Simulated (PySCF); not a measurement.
# Timings for C6H8O2SSi: OLYP and PBE0

C6H8O2SSi (SMILES CC(=O)OC1=C[SiH](S)C=C1) has 18 atoms, and is taken here as neutral and with spin multiplicity 1. An NMR calculation at the PBE0/6-31G* level (164 basis functions) took 23 s in PySCF, on 1 thread of an AMD EPYC 7B13 (Zen 3). Every run below took under a minute.

Neighbour distances include: Si–S 2.15 Å, Si–C 1.87 to 1.88 Å, C–O 1.20 to 1.38 Å, C–C 1.34 to 1.51 Å. NMR calculations, computed with PySCF 2.14.0 (with in-house routines). Settings: density fitting. Each run used 1 thread of an AMD EPYC 7B13 (Zen 3).

| Method | Basis | Mean C shielding (ppm) | Mean H shielding (ppm) | HOMO–LUMO gap (eV) | Wall time |
| --- | --- | --- | --- | --- | --- |
| OLYP | def2-SVP (188 functions) | 76.2 | 28.14 | 3.15 | 47 s |
| PBE0 | 6-31G* (164 functions) | 79.3 | 28.70 | 5.02 | 23 s |

No ratio is drawn from the two times, since the runs differ in settings.

Times are wall-clock times, each measured once on a host shared with other jobs, which makes it rough. Results belong to these settings; their convergence is not shown here.
